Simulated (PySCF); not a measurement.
# C6H9NS at 2 levels of theory: results, times and hardware

C6H9NS (SMILES S=C=CN1CCCC1) has 17 atoms, and is taken here as neutral and with spin multiplicity 1. An NMR calculation at the PBE0/pcSseg-1 level (188 basis functions) needed 56 s in PySCF, on 1 thread of an Arm Neoverse N1. Every run below took under a minute.

Neighbour distances: C–S 1.57 Å, C–N 1.39 to 1.46 Å, C–C 1.31 to 1.53 Å, C–H 1.08 to 1.10 Å. NMR calculations, run with PySCF 2.14.0 (with in-house routines). Settings: density fitting. Hardware for each run: 1 thread of an Arm Neoverse N1.
- CAM-B3LYP (cc-pVDZ, 161 functions): 54 s; mean C shielding 92.2 ppm, mean H shielding 28.95 ppm, HOMO–LUMO gap 5.53 eV
- PBE0 (pcSseg-1, 188 functions; also field gradients and a triplet excitation): 56 s; mean C shielding 73.8 ppm, mean H shielding 28.77 ppm, HOMO–LUMO gap 3.07 eV

No ratio is drawn from the two times, since the runs differ in settings.

Each time is the wall time of a single run on a host shared with other jobs, which makes it rough. Results belong to these settings; their convergence is not shown here.
